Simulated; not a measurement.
The cost of calculations on CH6BGeLi

CH6BGeLi has 10 atoms, and is taken here as neutral and with spin multiplicity 1. A run at the CCSD(T)/def2-TZVP level (160 basis functions) finished in 46 s, on 2 threads of an Arm Neoverse V1. Every run below took under a minute.

Neighbour distances include: Ge–C 2.31 Å, B–Ge 2.32 Å, Li–Ge 2.51 Å, B–C 1.49 Å. Single points, run with an electronic-structure code. Hardware for each run: 2 threads of an Arm Neoverse V1.

Method   Basis                       Energy (hartree)  Correlation energy (hartree)  HOMO–LUMO gap (eV)  Dipole (D)  Wall time  Notes
PBE0     def2-TZVPD (199 functions)  −2150.73908       –                             4.57                5.04        7.2 s      also forces
CCSD(T)  def2-TZVP (160 functions)   −2149.51447       −0.65192                      –                   –           46 s       11 frozen orbitals

No cost ratio is given, since the runs differ in settings.

The CCSD(T)/def2-TZVP run was launched with:
    dft run input.yaml --threads 2 --pin off --max-ram 4350MiB --events-out events.jsonl --progress --plain --runs-dir runs

Each time is the wall time of a single run on a shared host, where other jobs can slow it. The program was a development build of December 2026, and later builds may differ in speed. Unless noted, its times include a search for a lower state from other starts. The results hold for the settings shown, and need not be converged.
